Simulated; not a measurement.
# How long does HSE06 take for Cu2Ge62?

The system is a supercell of composition Cu2Ge62. A run at the HSE06 level (64 atoms, 1×1×1 shifted k mesh) finished in 75 s, on one NVIDIA H100 GPU and 4 threads of an AMD EPYC 7R13 (Zen 3).

Cell: 64 atoms, edges of 11.351 Å, angles of 90°, 22.85 Å³ per atom. Single point with forces, populations and analysis of states, computed with an electronic-structure code. Settings: plane waves to 420 eV with PAW; a 1×1×1 shifted k mesh; no spin polarisation; symmetry off. HSE06 took 75 s on one NVIDIA H100 GPU and 4 threads of an AMD EPYC 7R13 (Zen 3). Result: largest force 0.283 eV/Å.

At one k point in this cell, the results of HSE06 may be off.

Starting cell: 64 atoms, edges of 11.351 Å, angles of 90°, 22.85 Å³ per atom. Its atoms' positions may differ from those above. Relaxation of the atoms, computed with an electronic-structure code. Further output: populations. Settings: plane waves to 420 eV with PAW; a 1×1×1 shifted k mesh; no spin polarisation; symmetry off. PBEsol took 16 s on one NVIDIA H100 GPU and 4 threads of an AMD EPYC 7R13 (Zen 3). Result: gap 0.12 eV.

The HSE06 run was launched with `dft run in.yaml --threads 4 --pin off --max-ram 42750MiB --runs-dir r --events-out ev --progress --plain --backend cuda --devices 0, --max-vram 37GiB`.

Each time is the wall time of a single run on a host shared with other jobs, which makes it rough. Other jobs may have used the GPU too. The times of the program are those of a development build of December 2026. Gaps lie between the cell's highest filled and lowest empty level on the k mesh. Results belong to these settings; their convergence is not shown here.
